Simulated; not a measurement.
# Timings for Ga6Al: PBE and PBE0

Ga6Al has 7 atoms, and is taken here with a charge of −1 and with spin multiplicity 1. A run at the PBE0-D4/def2-TZVP level (325 basis functions) took 41 s, on 4 threads of an Intel Xeon Platinum 8259CL (Cascade Lake), building on an earlier run. Every run below took under a minute.

Neighbour distances: Ga–Ga 2.46 to 2.86 Å, Ga–Al 2.47 to 2.68 Å. Single points, run with an electronic-structure code. Settings: def2-TZVP (325 functions); no search from other starts; started from an earlier run. Each run used 4 threads of an Intel Xeon Platinum 8259CL (Cascade Lake).

| Method | Energy (hartree) | HOMO–LUMO gap (eV) | Wall time |
| --- | --- | --- | --- |
| PBE-D4 | −11789.94042 | 0.83 | 12 s |
| PBE0-D4 | −11790.15626 | 1.95 | 41 s |

No cost ratio is given, because of a start from an earlier run.

The PBE0-D4 run was launched with `dft run in.yaml --threads 4 --pin off --events-out ev --progress --plain --max-ram 6963MiB`.

Each time is the wall time of a single run on a host shared with other jobs, which makes it rough. The program was a development build of December 2026, and later builds may differ in speed. The results hold for the settings shown, and need not be converged.
